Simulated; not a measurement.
# Timings for C4H11B: BLYP and B3LYP5

C4H11B (SMILES CCBCC) has 16 atoms, and is taken here as neutral and with spin multiplicity 3, which need not be its ground state. A run at the B3LYP5/def2-TZVPP level (309 basis functions) finished in 2.3 min, on 4 threads of an AMD EPYC. Every run below took under five minutes.

Neighbour distances: C–C 1.52 Å, B–C 1.56 Å, C–H 1.09 to 1.11 Å, B–H 1.21 Å. Single points, computed with an electronic-structure code. Settings: unrestricted. Hardware for each run: 4 threads of an AMD EPYC.

| Method | Basis | Energy (hartree) | Wall time |
| --- | --- | --- | --- |
| BLYP | x2c-TZVPPall (309 functions) | −183.71878 | 91 s |
| B3LYP5 | def2-TZVPP (309 functions) | −183.63393 | 2.3 min |

No ratio is drawn from the two times, since the runs differ in settings.

The B3LYP5/def2-TZVPP run was launched with `dft run in.yaml --threads 4 --pin off --events-out ev --progress --plain --max-ram 10444MiB`.

Times are wall-clock times, each measured once on a shared host, where other jobs can slow it. The program was a development build of December 2026, and later builds may differ in speed. Unless noted, its times include a search for a lower state from other starts. Results belong to these settings; their convergence is not shown here.
